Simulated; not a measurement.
# How long does r²SCAN take for GeSbH3F2?

GeSbH3F2 has 7 atoms, and is taken here as neutral and with spin multiplicity 1. A run at the r²SCAN-D4/def2-SVP level (101 basis functions) needed 2.8 s, on 1 thread of an Intel Xeon Platinum 8259CL (Cascade Lake). Every run below took under ten seconds.

Neighbour distances: Ge–Sb 2.72 Å, Sb–F 2.28 Å, Ge–F 1.84 to 2.16 Å, Sb–H 1.74 Å. No bond of normal length joins GeSbHF2, H and H, which come within 0.80 Å. Single points, computed with an electronic-structure code. Hardware for each run: 1 thread of an Intel Xeon Platinum 8259CL (Cascade Lake).

| Method | Basis | Energy (hartree) | HOMO–LUMO gap (eV) | Wall time | Notes |
| --- | --- | --- | --- | --- | --- |
| r²SCAN-D4 | def2-SVP (101 functions) | −2518.32694 | 1.72 | 2.8 s | no search from other starts; core potential |
| HF | STO-3G (58 functions) | −8500.81402 | – | 1.3 s |  |

No cost ratio is given, since the runs differ in settings.

The r²SCAN-D4/def2-SVP run was launched with `dft run input.yaml --threads 1 --pin off --max-ram 2610MiB --events-out events.jsonl --progress --plain --runs-dir runs`.

Each time is the wall time of a single run on a shared host, where other jobs can slow it. The program was a development build of December 2026, and later builds may differ in speed. Unless noted, its times include a search for a lower state from other starts. Results belong to these settings; their convergence is not shown here.
